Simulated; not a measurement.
# Timings for HfSi: PBEsol and r²SCAN

The system is a crystal of composition HfSi. A relaxation of cell and atoms at the r²SCAN level (8 atoms, 10×6×8 k mesh) took 9.0 min, on 2 threads of a virtual AMD Turin (Zen 5). Every run below took under ten minutes.

Starting cell: 8 atoms, space group Cmmm, edges of 3.859, 7.600 and 4.750 Å, angles of 90°, 17.41 Å³ per atom. Relaxation of cell and atoms, run with an electronic-structure code. Further output: fields on a grid. Settings: plane waves to 500 eV with PAW; a 10×6×8 k mesh; no spin polarisation. r²SCAN took 9.0 min on 2 threads of a virtual AMD Turin (Zen 5). Result: relaxed volume 17.55 Å³/atom, no gap.

Starting cell: 8 atoms, space group Cmmm, edges of 3.846, 7.629 and 4.626 Å, angles of 90°, 16.97 Å³ per atom. Relaxation of cell and atoms, run with an electronic-structure code. Further output: fields on a grid. Settings: plane waves to 420 eV with PAW; a 10×6×8 k mesh; no spin polarisation. PBEsol took 4.0 min on 2 threads of an Arm Neoverse V1. Result: relaxed volume 17.01 Å³/atom, no gap.

The r²SCAN run was launched with `dft run input.yaml --threads 2 --pin off --max-ram 5120MiB --backend cpu --events-out ev --progress --plain --runs-dir out`.

Each time is the wall time of a single run on a host shared with other jobs, which makes it rough. The times of the program are those of a development build of December 2026. Results belong to these settings; their convergence is not shown here.
